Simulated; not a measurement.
# Timings for C5H15NO4W: LDA, CCSD(T) and more

C5H15NO4W has 26 atoms, and is taken here as neutral and with spin multiplicity 1. A run at the CCSD(T)/def2-TZVPP level (576 basis functions) finished in 96 s, on one NVIDIA H100 GPU and 11 threads of an AMD EPYC 7R13 (Zen 3). Every run below took under five minutes.

Neighbour distances include: W–O 1.89 to 1.94 Å, W–N 1.73 Å, W–C 2.94 Å, C–O 1.39 to 1.40 Å. Single points, computed with an electronic-structure code. Settings: core potential. Each one ran with one NVIDIA H100 GPU and 11 threads of an AMD EPYC 7R13 (Zen 3).

| Method | Basis | Energy (hartree) | Correlation energy (hartree) | HOMO–LUMO gap (eV) | Dipole (D) | Wall time | Notes |
| --- | --- | --- | --- | --- | --- | --- | --- |
| LDA | def2-TZVPP (576 functions) | −618.13475 | – | 3.56 | – | 2.6 s |  |
| BLYP-D4 | def2-TZVPP (576 functions) | −622.55928 | – | 3.60 | – | 2.9 s |  |
| B97M-V | def2-TZVPP (576 functions) | −622.59196 | – | 4.05 | – | 3.6 s |  |
| r²SCAN-D4 | def2-TZVPP (576 functions) | −622.43843 | – | 3.95 | 1.20 | 3.2 s | also forces |
| HSE06-D4 | def2-TZVPP (576 functions) | −622.02436 | – | 4.97 | – | 4.4 s |  |
| PBE0-D4 | def2-TZVPP (576 functions) | −622.05447 | – | 5.75 | – | 2.6 s |  |
| r²SCAN0-D4 | def2-TZVPP (576 functions) | −622.28415 | – | 6.02 | – | 3.1 s |  |
| PBE-QIDH | def2-TZVPP (576 functions) | −621.86358 | – | – | – | 4.9 s | 10 frozen orbitals |
| MP2 | def2-QZVPP (1101 functions) | −621.48092 | −2.76940 | – | – | 7.5 s | 10 frozen orbitals |
| RPA@PBE | def2-TZVPP (576 functions) | −622.47370 | −3.95591 | – | – | 5.5 s | 10 frozen orbitals |
| CCSD(T) | def2-TZVPP (576 functions) | −621.37804 | −2.69350 | – | – | 96 s | 10 frozen orbitals |

No ratio to LDA/def2-TZVPP is drawn for the higher levels, because of different settings or a GPU on a shared host.

The CCSD(T)/def2-TZVPP run was launched with `dft run in.yaml --threads 11 --pin off --events-out ev --progress --plain --max-ram 166912MiB --backend cuda --devices 0, --max-vram 75GiB`.

Times are wall-clock times, each measured once on a host shared with other jobs, which makes it rough. The program was a development build of December 2026, and later builds may differ in speed. Unless noted, its times include a search for a lower state from other starts. The results hold for the settings shown, and need not be converged.
